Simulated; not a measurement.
# How long does r²SCAN take for SnGeNH6Cl?

SnGeNH6Cl has 10 atoms, and is taken here as neutral and with spin multiplicity 1. A run at the r²SCAN-D4/def2-SVP level (120 basis functions) took 1.9 s, on 2 threads of an Intel Xeon 6975P-C (Granite Rapids). Every run below took under ten seconds.

Neighbour distances include: Sn–Cl 2.54 Å, Sn–N 2.35 Å, Ge–Cl 2.38 Å, Ge–N 2.07 Å. No bond of normal length joins SnGeNH4Cl, H and H, which come within 0.81 Å. Single points, run with an electronic-structure code. Each one ran with 2 threads of an Intel Xeon 6975P-C (Granite Rapids).

| Method | Basis | Energy (hartree) | HOMO–LUMO gap (eV) | Wall time | Notes |
| --- | --- | --- | --- | --- | --- |
| r²SCAN-D4 | def2-SVP (120 functions) | −2809.44875 | 3.44 | 1.9 s | no search from other starts; core potential |
| HF | STO-3G (65 functions) | −8526.84869 | – | 0.66 s |  |

No ratio is drawn from the two times, since the runs differ in settings.

The r²SCAN-D4/def2-SVP run was launched with `dft run input.yaml --threads 2 --pin off --max-ram 4350MiB --events-out events.jsonl --progress --plain --runs-dir runs`.

Times are wall-clock times, each measured once on a host shared with other jobs, which makes it rough. The program was a development build of December 2026, and later builds may differ in speed. Unless noted, its times include a search for a lower state from other starts. Results belong to these settings; their convergence is not shown here.
